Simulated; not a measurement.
# C3H9Sn: results and run times by method

C3H9Sn has 13 atoms, and is taken here with a charge of +1 and with spin multiplicity 1. A run at the r²SCAN-D4/def2-SVP level (113 basis functions) needed 3.6 s, on 2 threads of an Intel Xeon at 2.5 GHz (Skylake/Cascade Lake). Every run below took under ten seconds.

Neighbour distances: Sn–C 2.17 Å, C–C 1.34 Å, Sn–H 1.70 to 1.71 Å, C–H 1.08 to 1.09 Å. No bond of normal length joins C2H4 and CH5Sn, which come within 2.76 Å. Single points, computed with an electronic-structure code. Hardware for each run: 2 threads of an Intel Xeon at 2.5 GHz (Skylake/Cascade Lake).

| Method | Basis | Energy (hartree) | Wall time | Notes |
| --- | --- | --- | --- | --- |
| r²SCAN-D4 | def2-SVP (113 functions) | −333.62760 | 3.6 s | no search from other starts; core potential |
| HF | STO-3G (51 functions) | −6080.55442 | 1.3 s |  |

No cost ratio is given, since the runs differ in settings.

The r²SCAN-D4/def2-SVP run was launched with `dft run input.yaml --threads 2 --pin off --max-ram 4350MiB --events-out events.jsonl --progress --plain --runs-dir runs`.

Each time is the wall time of a single run on a host shared with other jobs, which makes it rough. The times of the program are those of a development build of December 2026. Unless noted, its times include a search for a lower state from other starts. Results belong to these settings; their convergence is not shown here.
